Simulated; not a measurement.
# Timings for C3H5B: PBE, CCSD(T) and more

C3H5B has 9 atoms, and is taken here as neutral and with spin multiplicity 1. A run at the CCSD(T)/def2-TZVPP level (194 basis functions) took 34 s, on 2 threads of an Intel Xeon Platinum 8259CL (Cascade Lake). Every run below took under a minute.

Neighbour distances: C–C 1.30 to 1.31 Å, B–C 1.53 Å, C–H 1.08 to 1.09 Å, B–H 1.20 Å. Single points, computed with an electronic-structure code. Settings: def2-TZVPP (194 functions). Each run used 2 threads of an Intel Xeon Platinum 8259CL (Cascade Lake).
- PBE-D4: 1.9 s; energy −141.94591 hartree
- r²SCAN-D4: 2.9 s; energy −142.05549 hartree
- B3LYP-D4: 2.5 s; energy −142.17149 hartree
- PBE0-D4: 2.5 s; energy −141.96421 hartree, HOMO–LUMO gap 5.94 eV
- ωB97M-V: 6.5 s; energy −142.07351 hartree
- CCSD(T) (4 frozen orbitals): 34 s; energy −141.81048 hartree, correlation energy −0.63206 hartree

With matching settings and hardware, r²SCAN-D4 took about 1.5 times as long as PBE-D4, ωB97M-V about 3.5 times and CCSD(T) about 18 times.

The CCSD(T) run was launched with `dft run in.yaml --threads 2 --pin off --events-out ev --progress --plain --max-ram 4352MiB`.

Times are wall-clock times, each measured once on a host shared with other jobs, which makes it rough. The times of the program are those of a development build of December 2026. Unless noted, its times include a search for a lower state from other starts. Results belong to these settings; their convergence is not shown here.
